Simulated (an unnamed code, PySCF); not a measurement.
# The cost of calculations on CHF3S

CHF3S (SMILES FC(F)(F)S) has 6 atoms, and is taken here as neutral and with spin multiplicity 1. A run at the MP2/def2-TZVPP level (180 basis functions) needed 11 s in the unnamed code, on 1 thread of an AMD EPYC (Zen 3).

Neighbour distances: C–S 1.82 Å, C–F 1.33 to 1.34 Å, S–H 1.35 Å. Single points, run with the unnamed code. Each run used 1 thread of an AMD EPYC (Zen 3).
- PBE0 (def2-TZVPD, 212 functions; also forces): 19 s; energy −736.12904 hartree, HOMO–LUMO gap 7.61 eV, dipole 1.41 D
- MP2 (def2-TZVPP, 180 functions; 9 frozen orbitals): 11 s; energy −735.53377 hartree, correlation energy −1.07729 hartree
- CCSD(T) (def2-SVP, 79 functions; 9 frozen orbitals): 11 s; energy −734.75109 hartree, correlation energy −0.85658 hartree

No ratio to PBE0/def2-TZVPD is drawn for MP2/def2-TZVPP or CCSD(T)/def2-SVP, since the runs differ in settings.

Another geometry was used too. Neighbour distances: C–S 1.81 Å, C–F 1.33 Å, S–H 1.35 Å. NMR calculations, computed with PySCF 2.14.0 (with in-house routines). Settings: pcSseg-2 (201 functions); density fitting. Each one ran with 1 thread of an Intel Xeon 6975P-C (Granite Rapids).
- PBE: mean C shielding 30.5 ppm, mean H shielding 27.84 ppm, HOMO–LUMO gap 5.38 eV
- PBE0: mean C shielding 41.1 ppm, mean H shielding 27.81 ppm, HOMO–LUMO gap 7.73 eV

Another geometry was used too. Neighbour distances: C–S 1.83 Å, C–F 1.32 to 1.33 Å, S–H 1.33 Å. Single point, computed with the unnamed code. Settings: def2-SVP (79 functions); no search from other starts. r²SCAN-D4 took 3.9 s on 1 thread of an AMD EPYC (Zen 3). Result: energy −735.86994 hartree, HOMO–LUMO gap 6.41 eV.

The MP2/def2-TZVPP run was launched with `dft run input.yaml --threads 1 --pin off --max-ram 2610MiB --events-out events.jsonl --progress --plain --runs-dir runs`.

Each time is the wall time of a single run on a shared host, where other jobs can slow it. The unnamed code was a development build of December 2026, and later builds may differ in speed. Unless noted, its times include a search for a lower state from other starts. Results belong to these settings; their convergence is not shown here.
